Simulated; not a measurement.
# The cost of calculations on BeZn24F48

The system is a supercell of composition BeZn24F48 with a charge of +2 per cell. A run at the r²SCAN level (73 atoms, 1×1×1 shifted k mesh) finished in 5.4 s, on one NVIDIA GB300 GPU and 8 threads of an Arm Neoverse V2. Every run below took under ten seconds.

Cell: 73 atoms, edges of 9.434, 9.434 and 9.386 Å, angles of 90°, 11.44 Å³ per atom. Single point with forces, populations and analysis of states, computed with an electronic-structure code. Settings: plane waves to 500 eV with PAW; a 1×1×1 shifted k mesh; no spin polarisation; symmetry off. r²SCAN took 5.4 s on one NVIDIA GB300 GPU and 8 threads of an Arm Neoverse V2. Result: gap 4.83 eV, largest force 0.085 eV/Å.

Starting cell: 73 atoms, edges of 9.434, 9.434 and 9.386 Å, angles of 90°, 11.44 Å³ per atom. Its atoms' positions may differ from those above. Relaxation of the atoms, run with an electronic-structure code. Further output: populations. Settings: plane waves to 420 eV with PAW; a 1×1×1 shifted k mesh; no spin polarisation; symmetry off. PBEsol took 9.8 s on one NVIDIA GB300 GPU and 8 threads of an Arm Neoverse V2. Result: gap 4.04 eV.

The r²SCAN run was launched with `dft run in.yaml --threads 8 --pin off --max-ram 118750MiB --runs-dir r --events-out ev --progress --plain --backend cuda --devices 0,`.

Each time is the wall time of a single run on a shared host, where other jobs can slow it. Other jobs may have used the GPU too. The program was a development build of December 2026, and later builds may differ in speed. Gaps lie between the cell's highest filled and lowest empty level on the k mesh. Results belong to these settings; their convergence is not shown here.
